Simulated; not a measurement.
# What HF and r²SCAN cost for GeSbNHCl

GeSbNHCl (SMILES [Cl][SbH][N+]#[Ge-]) has 5 atoms, and is taken here as neutral and with spin multiplicity 1. A run at the r²SCAN-D4/def2-SVP level (95 basis functions) took 3.6 s, on 1 thread of an AMD EPYC 7R43 (Zen 3). Every run below took under ten seconds.

Neighbour distances: Sb–Cl 2.35 Å, Sb–N 1.98 Å, Ge–N 1.64 Å, Sb–H 1.72 Å. Single points, run with an electronic-structure code. Hardware for each run: 1 thread of an AMD EPYC 7R43 (Zen 3).

| Method | Basis | Energy (hartree) | HOMO–LUMO gap (eV) | Wall time | Notes |
| --- | --- | --- | --- | --- | --- |
| r²SCAN-D4 | def2-SVP (95 functions) | −2832.40547 | 3.74 | 3.6 s | no search from other starts; core potential |
| HF | STO-3G (60 functions) | −8812.06610 | – | 1.4 s |  |

No cost ratio is given, since the runs differ in settings.

The r²SCAN-D4/def2-SVP run was launched with `dft run input.yaml --threads 1 --pin off --max-ram 2610MiB --events-out events.jsonl --progress --plain --runs-dir runs`.

Times are wall-clock times, each measured once on a shared host, where other jobs can slow it. The times of the program are those of a development build of December 2026. Unless noted, its times include a search for a lower state from other starts. The results hold for the settings shown, and need not be converged.
